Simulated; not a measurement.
How long does PBE0 take for C2H3InO?

C2H3InO (SMILES C=C[O][In]) has 7 atoms, and is taken here as neutral and with spin multiplicity 3, which need not be its ground state. A run at the PBE0/def2-TZVPD level (197 basis functions) needed 2.6 min, on 2 threads of an Intel Xeon at 2.5 GHz (Skylake/Cascade Lake). Every run below took under five minutes.

Neighbour distances: In–O 2.07 Å, C–O 1.32 Å, C–C 1.34 Å, C–H 1.09 to 1.10 Å. Single point, run with an electronic-structure code. Settings: def2-TZVPD (197 functions); unrestricted; core potential. PBE0 took 2.6 min on 2 threads of an Intel Xeon at 2.5 GHz (Skylake/Cascade Lake). Result: energy −343.15404 hartree.

Another geometry was used too. Neighbour distances: In–O 1.97 Å, C–O 1.33 Å, C–C 1.33 Å, C–H 1.07 to 1.09 Å. Single point, computed with an electronic-structure code. Settings: def2-SVP (83 functions); unrestricted; no search from other starts; core potential. r²SCAN-D4 took 5.4 s on 2 threads of an Intel Xeon at 2.5 GHz (Skylake/Cascade Lake). Result: energy −343.12521 hartree.

The PBE0/def2-TZVPD run was launched with:
    dft run input.yaml --threads 2 --pin off --max-ram 4350MiB --events-out events.jsonl --progress --plain --runs-dir runs

Each time is the wall time of a single run on a shared host, where other jobs can slow it. The program was a development build of December 2026, and later builds may differ in speed. Unless noted, its times include a search for a lower state from other starts. Results belong to these settings; their convergence is not shown here.
